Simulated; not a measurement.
# How long does HSE06 take for Rb2SnTe5?

The system is a crystal of composition Rb2SnTe5. A run at the HSE06 level (16 atoms, 2×2×2 k mesh) finished in 3.1 min, on one NVIDIA H100 GPU and 2 threads of an AMD EPYC 7R13 (Zen 3).

Cell: 16 atoms, space group I4/mcm, edges of 8.837, 8.837 and 10.014 Å, angles of 116.2°, 116.2° and 90°, 38.19 Å³ per atom. Single points with forces, stress and bands on a path, computed with an electronic-structure code. Settings: no spin polarisation. Each run used one NVIDIA H100 GPU and 2 threads of an AMD EPYC 7R13 (Zen 3).
- PBE (plane waves to 420 eV with PAW; 4×4×4 mesh): 35 s; gap 0.67 eV, pressure 0.7 GPa, largest force 0.172 eV/Å
- r²SCAN (plane waves to 500 eV with PAW; 4×4×4 mesh; also fields on a grid): 34 s; gap 0.90 eV, pressure 0.0 GPa, largest force 0.003 eV/Å
- HSE06 (plane waves to 420 eV with PAW; 2×2×2 mesh; also fields on a grid): 3.1 min; gap 1.23 eV, pressure −0.1 GPa, largest force 0.294 eV/Å
- PBE0 (plane waves to 420 eV with PAW; 2×2×2 mesh): 1.9 min; gap 1.86 eV, pressure −0.2 GPa, largest force 0.301 eV/Å

No ratio to PBE is drawn for r²SCAN, HSE06 or PBE0, since the runs differ in settings.

Starting cell: 16 atoms, space group I4/mcm, edges of 8.940, 8.940 and 10.079 Å, angles of 116.3°, 116.3° and 90°, 39.22 Å³ per atom. Relaxation of cell and atoms, computed with an electronic-structure code. Further output: fields on a grid. Settings: plane waves to 500 eV with PAW; a 4×4×4 k mesh; no spin polarisation. r²SCAN took 1.8 min on one NVIDIA H100 GPU and 2 threads of an AMD EPYC 7R13 (Zen 3). Result: relaxed volume 38.19 Å³/atom, gap 0.90 eV.

Each time is the wall time of a single run on a shared host, where other jobs can slow it. Other jobs may have used the GPU too. The program was a development build of December 2026, and later builds may differ in speed. Gaps are read on the k mesh, which can miss the band edges. The results hold for the settings shown, and need not be converged.
